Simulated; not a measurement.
# The cost of calculations on BPHS

BPHS has 4 atoms, and is taken here with a charge of +1 and with spin multiplicity 3, which need not be its ground state. A run at the CCSDT(Q)/cc-pVDZ level (55 basis functions) needed 98 s, on 1 thread of an Arm Neoverse V1.

Neighbour distances: P–S 1.97 Å, B–P 1.84 Å, B–H 1.19 Å. Single points, run with an electronic-structure code. Each run used 1 thread of an Arm Neoverse V1.

| Method | Basis | Energy (hartree) | Correlation energy (hartree) | Wall time | Notes |
| --- | --- | --- | --- | --- | --- |
| BLYP | cc-pVDZ (55 functions) | −764.58191 | – | 4.5 s | unrestricted |
| PBE | cc-pVDZ (55 functions) | −764.21938 | – | 4.6 s | unrestricted |
| r²SCAN | cc-pVDZ (55 functions) | −764.51497 | – | 9.0 s | unrestricted |
| HF | cc-pVDZ (55 functions) | −763.16472 | – | 3.0 s | unrestricted |
| B3LYP | cc-pVDZ (55 functions) | −764.62035 | – | 3.0 s | unrestricted |
| PBE0 | cc-pVDZ (55 functions) | −764.27755 | – | 3.1 s | unrestricted |
| ωB97M-V | cc-pVDZ (55 functions) | −764.52450 | – | 15 s | unrestricted |
| B2PLYP | cc-pVDZ (55 functions) | −764.28457 | – | 4.9 s | 11 frozen orbitals; unrestricted |
| RPA@PBE | cc-pVDZ (55 functions) | −763.64359 | −0.51660 | 8.0 s | 11 frozen orbitals; unrestricted |
| FIC-NEVPT4(SD)(2,6) | 6-31G (37 functions) | −763.18608 | – | 4.3 s | frozen core; restricted open-shell |
| CCSD(T) | cc-pVDZ (55 functions) | −763.49459 | −0.32987 | 16 s | 11 frozen orbitals; unrestricted |
| CCSDT(Q) | cc-pVDZ (55 functions) | −763.49855 | −0.33383 | 98 s | 11 frozen orbitals; unrestricted |

No ratio to PBE/cc-pVDZ is drawn for the higher levels, because of different settings or searches for a lower state. CCSDT(Q)/cc-pVDZ lies 3.96 millihartree below CCSD(T)/cc-pVDZ.

The CCSDT(Q)/cc-pVDZ run was launched with `dft run in.yaml --threads 1 --pin off --events-out ev --progress --plain --max-ram 2393MiB`.

Times are wall-clock times, each measured once on a shared host, where other jobs can slow it. The times of the program are those of a development build of December 2026. Unless noted, its times include a search for a lower state from other starts. Results belong to these settings; their convergence is not shown here.
